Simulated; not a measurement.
# The cost of calculations on GaSiH7O4

GaSiH7O4 (SMILES O[Si](O)(O)[OH+][GaH3-]) has 13 atoms, and is taken here as neutral and with spin multiplicity 1. A run at the CCSD(T)/def2-SVP level (141 basis functions) needed 16 s, on 2 threads of an Intel Xeon 6975P-C (Granite Rapids). Every run below took under a minute.

Neighbour distances: Ga–O 2.13 Å, Si–O 1.63 to 1.70 Å, Ga–H 1.57 to 1.60 Å, O–H 0.96 to 0.98 Å. Single points, run with an electronic-structure code. Each run used 2 threads of an Intel Xeon 6975P-C (Granite Rapids).
- MP2 (def2-TZVPP, 312 functions; 18 frozen orbitals): 8.1 s; energy −2517.41438 hartree, correlation energy −1.33249 hartree
- CCSD(T) (def2-SVP, 141 functions; 18 frozen orbitals): 16 s; energy −2516.45099 hartree, correlation energy −1.12596 hartree

No cost ratio is given, since the runs differ in settings.

Another geometry was used too. Neighbour distances: Ga–O 2.07 Å, Si–O 1.60 to 1.68 Å, Ga–H 1.55 to 1.57 Å, O–H 0.95 to 0.96 Å. Single point, computed with an electronic-structure code. Settings: def2-SVP (141 functions); no search from other starts. r²SCAN-D4 took 1.7 s on 2 threads of an Intel Xeon 6975P-C (Granite Rapids). Result: energy −2518.88281 hartree, HOMO–LUMO gap 6.38 eV.

The CCSD(T)/def2-SVP run was launched with `dft run input.yaml --threads 2 --pin off --max-ram 6090MiB --events-out events.jsonl --progress --plain --runs-dir runs`.

Each time is the wall time of a single run on a shared host, where other jobs can slow it. The times of the program are those of a development build of December 2026. Unless noted, its times include a search for a lower state from other starts. Results belong to these settings; their convergence is not shown here.
